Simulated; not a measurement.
Timings for C3H6FIn: BLYP, CCSD(T) and more

C3H6FIn (SMILES C=C[CH2][InH][F]) has 11 atoms, and is taken here as neutral and with spin multiplicity 1. A run at the CCSD(T)/def2-TZVPP level (258 basis functions) needed 4.5 min, on 4 threads of an Arm Neoverse V2.

Neighbour distances include: In–F 1.97 Å, In–C 2.15 Å, C–C 1.33 to 1.48 Å, In–H 1.71 Å. Single points, run with an electronic-structure code. Settings: core potential. Hardware for each run: 4 threads of an Arm Neoverse V2.

Method     Basis                       Energy (hartree)  Correlation energy (hartree)  HOMO–LUMO gap (eV)  Dipole (D)  Wall time  Notes
BLYP-D4    def2-TZVPP (258 functions)  −407.89748        –                             3.59                –           2.1 s
revPBE-D4  def2-TZVPP (258 functions)  −407.99651        –                             3.74                –           2.0 s
B97M-V     def2-TZVPP (258 functions)  −407.96244        –                             3.88                –           9.5 s
r²SCAN-D4  def2-TZVPP (258 functions)  −407.94912        –                             4.11                3.29        4.7 s      also forces
HSE06-D4   def2-TZVPP (258 functions)  −407.73958        –                             4.70                –           2.9 s
LC-ωPBE    def2-TZVPP (258 functions)  −407.88653        –                             9.91                –           2.5 s
PBE0-D4    def2-TZVPP (258 functions)  −407.75268        –                             5.44                –           2.9 s
B2PLYP     def2-TZVPP (258 functions)  −407.61283        –                             –                   –           6.0 s      8 frozen orbitals
MP2        def2-QZVPP (490 functions)  −407.12455        −1.28684                      –                   –           23 s       8 frozen orbitals
RPA@PBE    def2-TZVPP (258 functions)  −407.38032        −1.62287                      –                   –           8.5 s      8 frozen orbitals
CCSD(T)    def2-TZVPP (258 functions)  −406.93125        −1.10543                      –                   –           4.5 min    8 frozen orbitals

At the same numerical settings on the same kind of machine, B2PLYP/def2-TZVPP took about 2.8 times as long as BLYP-D4/def2-TZVPP, RPA@PBE/def2-TZVPP about 4.0 times and CCSD(T)/def2-TZVPP about 130 times. No ratio to BLYP-D4/def2-TZVPP is drawn for r²SCAN-D4/def2-TZVPP or MP2/def2-QZVPP, since the runs differ in settings.

The CCSD(T)/def2-TZVPP run was launched with:
    dft run in.yaml --threads 4 --pin off --events-out ev --progress --plain --max-ram 10444MiB

Times are wall-clock times, each measured once on a host shared with other jobs, which makes it rough. The program was a development build of December 2026, and later builds may differ in speed. Unless noted, its times include a search for a lower state from other starts. Results belong to these settings; their convergence is not shown here.
